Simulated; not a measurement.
# How long does r²SCAN take for Rh2CuS4?

The system is a crystal of composition Rh2CuS4. A relaxation of cell and atoms at the r²SCAN level (14 atoms, 6×6×6 k mesh) finished in 22 s, on 4 threads of an AMD EPYC 9R45 (Zen 5). Every run below took under a minute.

Starting cell: 14 atoms, space group Fd-3m, edges of 6.993 Å, angles of 60°, 17.27 Å³ per atom. Relaxations of cell and atoms, computed with an electronic-structure code.

| Method | Basis | k mesh | Relaxed volume (Å³/atom) | Gap (eV) | Wall time | Hardware | Notes |
| --- | --- | --- | --- | --- | --- | --- | --- |
| PBE | PAW, 420 eV | 4×4×4 | 17.14 | none | 31 s | 4 threads, Arm Neoverse V1 | spin-polarised; also populations |
| PBEsol | PAW (an earlier set), 420 eV | 6×6×6 | 16.40 | none | 31 s | 8 threads, AMD EPYC 7B13 (Zen 3) | spin-polarised; also populations, fields on a grid and field gradients |
| r²SCAN | PAW (an earlier set), 500 eV | 6×6×6 | 16.86 | none | 22 s | 4 threads, AMD EPYC 9R45 (Zen 5) | no spin polarisation |

No ratio to PBE is drawn for r²SCAN, since the runs differ in hardware and settings.

The r²SCAN run was launched with `dft run input.yaml --threads 4 --pin off --max-ram 10240MiB --backend cpu --events-out ev --progress --plain --runs-dir out`.

Times are wall-clock times, each measured once on a host shared with other jobs, which makes it rough. The times of the program are those of a development build of December 2026. With spin, its times can include a search for a lower state. Some runs may not have reached the lowest state. The results hold for the settings shown, and need not be converged.
